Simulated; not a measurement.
# The cost of calculations on CH3BI

CH3BI (SMILES B[CH]I) has 6 atoms, and is taken here as neutral and with spin multiplicity 2. A run at the CCSD(T)/def2-SVP level (69 basis functions) took 13 s, on 1 thread of an Arm Neoverse V1. Every run below took under a minute.

Neighbour distances: C–I 2.06 Å, B–C 1.52 Å, C–H 1.09 Å, B–H 1.21 Å. Single points, run with an electronic-structure code. Settings: unrestricted; core potential. Hardware for each run: 1 thread of an Arm Neoverse V1.
- MP2 (def2-TZVPP, 154 functions; 6 frozen orbitals): 7.8 s; energy −361.66749 hartree, correlation energy −0.73946 hartree
- CCSD(T) (def2-SVP, 69 functions; 6 frozen orbitals): 13 s; energy −361.20960 hartree, correlation energy −0.36542 hartree

No cost ratio is given, since the runs differ in settings.

Another geometry was used too. Neighbour distances: C–I 2.08 Å, B–C 1.50 Å, C–H 1.08 Å, B–H 1.17 Å. Single point, computed with an electronic-structure code. Settings: def2-SVP (69 functions); unrestricted; no search from other starts; core potential. r²SCAN-D4 took 3.3 s on 1 thread of an Arm Neoverse V1. Result: energy −362.40862 hartree.

The CCSD(T)/def2-SVP run was launched with `dft run input.yaml --threads 1 --pin off --max-ram 2610MiB --events-out events.jsonl --progress --plain --runs-dir runs`.

Each time is the wall time of a single run on a shared host, where other jobs can slow it. The times of the program are those of a development build of December 2026. Unless noted, its times include a search for a lower state from other starts. The results hold for the settings shown, and need not be converged.
